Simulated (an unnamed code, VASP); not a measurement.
The cost of calculations on La2CBr

The system is a crystal of composition La2CBr. A relaxation of cell and atoms at the r²SCAN level (4 atoms, 6×6×6 k mesh) took 2.1 min in the unnamed code, on 2 threads of an Arm Neoverse N1, building on an earlier run.

Starting cell: 4 atoms, space group R-3m, edges of 3.922, 3.922 and 7.656 Å, angles of 104.8°, 104.8° and 60°, 24.36 Å³ per atom. Relaxation of cell and atoms, run with the unnamed code. Further output: DOS, Bader charges, populations and fields on a grid. Settings: plane waves to 500 eV with PAW; a 6×6×6 k mesh; no spin polarisation; started from an earlier run. r²SCAN took 2.1 min on 2 threads of an Arm Neoverse N1. Result: relaxed volume 25.10 Å³/atom, no gap.

The cell is the same as at the start above. Single point with forces and stress, run with VASP 6.6.1. Settings: plane waves to 600 eV with PAW (Br, C, La); a 5×5×5 k mesh; no spin polarisation; revPBE. Result: no gap, pressure 2.4 GPa, largest force 0.774 eV/Å.

The forces show that the atoms are well away from equilibrium. A busy host probably lengthened the run of revPBE.

The r²SCAN run was launched with:
    dft run input.yaml --threads 2 --pin off --max-ram 2560MiB --backend cpu --events-out ev --progress --plain --runs-dir out

Times are wall-clock times, each measured once on a host shared with other jobs, which makes it rough. The unnamed code was a development build of December 2026, and later builds may differ in speed. The results hold for the settings shown, and need not be converged.
